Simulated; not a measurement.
# What PBE and HSE06 cost for ZrCl4

The system is a crystal of composition ZrCl4. A run at the HSE06 level (10 atoms, 4×2×4 k mesh) took 73 s, on 8 threads of an Intel Xeon Platinum 8259CL (Cascade Lake).

Cell: 10 atoms, space group P2/c, edges of 6.604, 7.767 and 6.213 Å, angles of 90°, 106.9° and 90°, 30.50 Å³ per atom. Single points with forces and stress, computed with an electronic-structure code. Settings: no spin polarisation.
- PBEsol (plane waves to 420 eV with PAW (an earlier set); 4×4×4 mesh): 15 s on 4 threads of an Intel Xeon at 2.6 GHz (Ice Lake); gap 3.69 eV, pressure 0.0 GPa, largest force 0.001 eV/Å
- r²SCAN (plane waves to 500 eV with PAW (an earlier set); 4×4×4 mesh): 15 s on 4 threads of an Arm Neoverse V2; gap 4.15 eV, pressure 0.9 GPa, largest force 0.228 eV/Å
- HSE06 (plane waves to 420 eV with PAW (an earlier set); 4×2×4 mesh): 73 s on 8 threads of an Intel Xeon Platinum 8259CL (Cascade Lake); gap 5.05 eV, pressure 0.7 GPa, largest force 0.170 eV/Å

No ratio to PBEsol is drawn for r²SCAN or HSE06, since the runs differ in hardware and settings.

Starting cell: 10 atoms, space group P2/c, edges of 6.481, 7.585 and 6.261 Å, angles of 90°, 108.5° and 90°, 29.19 Å³ per atom. Relaxations of cell and atoms, run with an electronic-structure code. Settings: a 4×4×4 k mesh; no spin polarisation.
- PBE (plane waves to 420 eV with PAW (an earlier set)): 2.1 min on 4 threads of an AMD EPYC 7R43 (Zen 3); relaxed volume 35.69 Å³/atom, gap 3.73 eV
- r²SCAN (plane waves to 500 eV with PAW (an earlier set)): 2.3 min on 4 threads of an Arm Neoverse V2; relaxed volume 29.50 Å³/atom, gap 4.07 eV

No cost ratio is given, since the runs differ in hardware and settings.

The HSE06 run was launched with `dft run input.yaml --threads 8 --pin off --max-ram 22528MiB --backend cpu --events-out ev --progress --plain --runs-dir out`.

Times are wall-clock times, each measured once on a shared host, where other jobs can slow it. The program was a development build of December 2026, and later builds may differ in speed. Gaps are read on the k mesh, which can miss the band edges. The results hold for the settings shown, and need not be converged.
